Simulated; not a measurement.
# Timings for Si3H5: HF and r²SCAN

Si3H5 (SMILES [SiH]=[SiH][SiH3]) has 8 atoms, and is taken here as neutral and with spin multiplicity 2. A run at the r²SCAN-D4/def2-SVP level (79 basis functions) took 7.5 s, on 1 thread of an Intel Xeon Platinum 8259CL (Cascade Lake). Every run below took under ten seconds.

Neighbour distances: Si–Si 2.23 to 2.32 Å, Si–H 1.47 to 1.51 Å. Single points, computed with an electronic-structure code. Settings: unrestricted. Each run used 1 thread of an Intel Xeon Platinum 8259CL (Cascade Lake).

| Method | Basis | Energy (hartree) | Wall time | Notes |
| --- | --- | --- | --- | --- |
| r²SCAN-D4 | def2-SVP (79 functions) | −871.01842 | 7.5 s | no search from other starts |
| HF | STO-3G (32 functions) | −859.60080 | 1.1 s |  |

No cost ratio is given, since the runs differ in settings.

The r²SCAN-D4/def2-SVP run was launched with `dft run input.yaml --threads 1 --pin off --max-ram 2610MiB --events-out events.jsonl --progress --plain --runs-dir runs`.

Each time is the wall time of a single run on a host shared with other jobs, which makes it rough. The program was a development build of December 2026, and later builds may differ in speed. Unless noted, its times include a search for a lower state from other starts. Results belong to these settings; their convergence is not shown here.
